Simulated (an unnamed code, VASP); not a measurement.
# How long does HSE06 take for YZn5?

The system is a crystal of composition YZn5. A run at the HSE06 level (6 atoms, 2×2×3 k mesh) needed 32 min in VASP, with 1 MPI rank on an Intel Xeon Platinum 8375C (Ice Lake).

Starting cell: 6 atoms, space group P6/mmm, edges of 5.185, 5.185 and 4.382 Å, angles of 90°, 90° and 120°, 17.00 Å³ per atom. Relaxations of cell and atoms, computed with the unnamed code. Settings: a 12×12×8 k mesh; no spin polarisation.
- PBE (plane waves to 420 eV with PAW; also fields on a grid): relaxed volume 17.14 Å³/atom, no gap
- PBEsol (plane waves to 420 eV with PAW): relaxed volume 16.22 Å³/atom, no gap
- r²SCAN (plane waves to 500 eV with PAW): relaxed volume 16.55 Å³/atom, no gap

No ratio to PBE is drawn for r²SCAN, since the runs differ in settings.

Another cell: 6 atoms, space group P6/mmm, edges of 5.142, 5.142 and 4.345 Å, angles of 90°, 90° and 60°, 16.58 Å³ per atom. Single point with forces, stress and fields on a grid, run with VASP 6.6.1. Settings: plane waves to 400 eV with PAW (Y_sv, Zn); a 2×2×3 k mesh; no spin polarisation. HSE06 took 32 min with 1 MPI rank on an Intel Xeon Platinum 8375C (Ice Lake). Result: no gap, pressure 2.1 GPa.

The time of HSE06 includes a first step with PBE, which took 23 s.

Each step of the HSE06 run was launched with `mpirun -np 1 vasp_std > vasp.out`.

Each time is the wall time of a single run on a host shared with other jobs, which makes it rough. The unnamed code was a development build of December 2026. The 2×2×3 mesh is coarse, and a denser one would cost more. Results belong to these settings; their convergence is not shown here.
